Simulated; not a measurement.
# How long does CCSD(T) take for C2H6FSi?

C2H6FSi has 10 atoms, and is taken here with a charge of +1 and with spin multiplicity 1. A run at the CCSD(T)/def2-SVP level (90 basis functions) needed 24 s, on 1 thread of an Arm Neoverse V2. Every run below took under a minute.

Neighbour distances: Si–F 1.61 Å, Si–C 1.83 to 1.86 Å, Si–H 1.49 Å, C–H 1.09 Å. Single points, computed with an electronic-structure code. Settings: def2-SVP (90 functions). Each run used 1 thread of an Arm Neoverse V2.

| Method | Energy (hartree) | Correlation energy (hartree) | HOMO–LUMO gap (eV) | Wall time | Notes |
| --- | --- | --- | --- | --- | --- |
| PBE | −468.23405 | – | 1.31 | 6.3 s |  |
| SVWN5 | −466.03254 | – | 1.30 | 4.2 s |  |
| r²SCAN | −468.47390 | – | 1.60 | 12 s |  |
| HF | −467.07437 | – | 10.26 | 2.5 s |  |
| B3LYP | −468.61806 | – | 2.83 | 6.9 s |  |
| CAM-B3LYP | −468.52075 | – | 5.56 | 9.0 s |  |
| PBE0 | −468.27416 | – | 3.22 | 7.8 s |  |
| MP2 | −467.59921 | −0.52484 | – | 3.3 s | 8 frozen orbitals |
| CCSD(T) | −467.66469 | −0.59032 | – | 24 s | 8 frozen orbitals |

On like hardware and at like settings, PBE0 took about 0.63 times as long as r²SCAN, and MP2 about 0.27 times. A ratio under one can come from fewer iterations or a quieter host. No ratio to r²SCAN is drawn for CCSD(T), since the runs differ in settings. MP2 gives 89 % of the correlation energy of CCSD(T).

The CCSD(T) run was launched with `dft run job.yaml --threads 1 --pin off --max-ram 2610MiB --events-out events.jsonl --progress --plain --runs-dir runs`.

Each time is the wall time of a single run on a host shared with other jobs, which makes it rough. The program was a development build of December 2026, and later builds may differ in speed. Unless noted, its times include a search for a lower state from other starts. The results hold for the settings shown, and need not be converged.
